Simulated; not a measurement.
# C5H6BClO at 3 levels of theory: results, times and hardware

C5H6BClO (SMILES COB1C=CC(Cl)=C1) has 14 atoms, and is taken here as neutral and with spin multiplicity 1. A run at the CCSD(T)/def2-SVP level (146 basis functions) took 61 s, on 2 threads of an Arm Neoverse V2.

Neighbour distances include: C–Cl 1.73 Å, C–O 1.42 Å, B–O 1.35 Å, C–C 1.35 to 1.51 Å. Single points, computed with an electronic-structure code. Hardware for each run: 2 threads of an Arm Neoverse V2.

| Method | Basis | Energy (hartree) | Correlation energy (hartree) | Wall time | Notes |
| --- | --- | --- | --- | --- | --- |
| MP2 | def2-TZVPP (343 functions) | −753.31462 | −1.31054 | 20 s | 12 frozen orbitals |
| CCSD(T) | def2-SVP (146 functions) | −752.67043 | −1.15380 | 61 s | 12 frozen orbitals |

No cost ratio is given, since the runs differ in settings.

Another geometry was used too. Neighbour distances include: C–Cl 1.72 Å, C–O 1.41 Å, B–O 1.32 Å, C–C 1.33 to 1.48 Å. Single point, computed with an electronic-structure code. Settings: def2-SVP (146 functions); no search from other starts. r²SCAN-D4 took 3.6 s on 2 threads of an Arm Neoverse V2. Result: energy −753.85555 hartree, HOMO–LUMO gap 2.60 eV.

The CCSD(T)/def2-SVP run was launched with `dft run input.yaml --threads 2 --pin off --max-ram 5220MiB --events-out events.jsonl --progress --plain --runs-dir runs`.

Each time is the wall time of a single run on a shared host, where other jobs can slow it. The times of the program are those of a development build of December 2026. Unless noted, its times include a search for a lower state from other starts. The results hold for the settings shown, and need not be converged.
